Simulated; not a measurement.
Timings for CHKSi: r²SCAN, CCSD(T) and more

CHKSi (SMILES [CH]1=[Si+][K-]1) has 4 atoms, and is taken here as neutral and with spin multiplicity 3, which need not be its ground state. A run at the CCSD(T)/def2-TZVPP level (120 basis functions) needed 44 s, on 2 threads of an Intel Xeon at 2.7 GHz. Every run below took under a minute.

Neighbour distances: K–Si 3.15 Å, K–C 2.71 Å, Si–C 1.79 Å, C–H 1.10 Å. Single points, run with an electronic-structure code. Settings: unrestricted. Each one ran with 2 threads of an Intel Xeon at 2.7 GHz.

Method   Basis                       Energy (hartree)  Correlation energy (hartree)  Dipole (D)  Wall time  Notes
PBE0     def2-TZVPD (125 functions)  −927.65731        –                             8.78        14 s       also forces
CCSD(T)  def2-TZVPP (120 functions)  −926.87932        −0.44649                      –           44 s       11 frozen orbitals

No cost ratio is given, since the runs differ in settings. ⟨S²⟩ of the unrestricted determinant reaches 2.33, against 2.00 for a pure spin state. The T1 diagnostic reaches 0.056, so coupled cluster is less dependable here than usual.

Another geometry was used too. Neighbour distances: K–Si 3.08 Å, K–C 3.03 Å, Si–C 1.80 Å, C–H 1.10 Å. Single point, run with an electronic-structure code. Settings: def2-SVP (61 functions); unrestricted; no search from other starts. r²SCAN-D4 took 3.6 s on 2 threads of an Intel Xeon at 2.7 GHz. Result: energy −927.68912 hartree.

The CCSD(T)/def2-TZVPP run was launched with:
    dft run input.yaml --threads 2 --pin off --max-ram 4350MiB --events-out events.jsonl --progress --plain --runs-dir runs

Each time is the wall time of a single run on a shared host, where other jobs can slow it. The program was a development build of December 2026, and later builds may differ in speed. Unless noted, its times include a search for a lower state from other starts. Results belong to these settings; their convergence is not shown here.
